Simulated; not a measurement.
# The cost of calculations on BSO2

BSO2 (SMILES O=BO[S-]) has 4 atoms, and is taken here with a charge of −1 and with spin multiplicity 3, which need not be its ground state. A run at the PBE0/def2-TZVPD level (163 basis functions) took 35 s, on 1 thread of an Intel Xeon at 2.5 GHz (Skylake/Cascade Lake). Every run below took under a minute.

Neighbour distances: S–O 1.82 Å, B–O 1.23 to 1.30 Å. Single point, run with an electronic-structure code. Settings: def2-TZVPD (163 functions); unrestricted. PBE0 took 35 s on 1 thread of an Intel Xeon at 2.5 GHz (Skylake/Cascade Lake). Result: energy −573.29406 hartree.

Another geometry was used too. Neighbour distances: S–O 1.76 Å, B–O 1.22 to 1.27 Å. Single point, run with an electronic-structure code. Settings: def2-SVPD (93 functions); unrestricted; no search from other starts. r²SCAN-D4 took 12 s on 1 thread of an Intel Xeon at 2.5 GHz (Skylake/Cascade Lake). Result: energy −573.17167 hartree.

A busy host probably lengthened the run of r²SCAN-D4.

The PBE0/def2-TZVPD run was launched with `dft run input.yaml --threads 1 --pin off --max-ram 2610MiB --events-out events.jsonl --progress --plain --runs-dir runs`.

Each time is the wall time of a single run on a shared host, where other jobs can slow it. The times of the program are those of a development build of December 2026. Unless noted, its times include a search for a lower state from other starts. The results hold for the settings shown, and need not be converged.
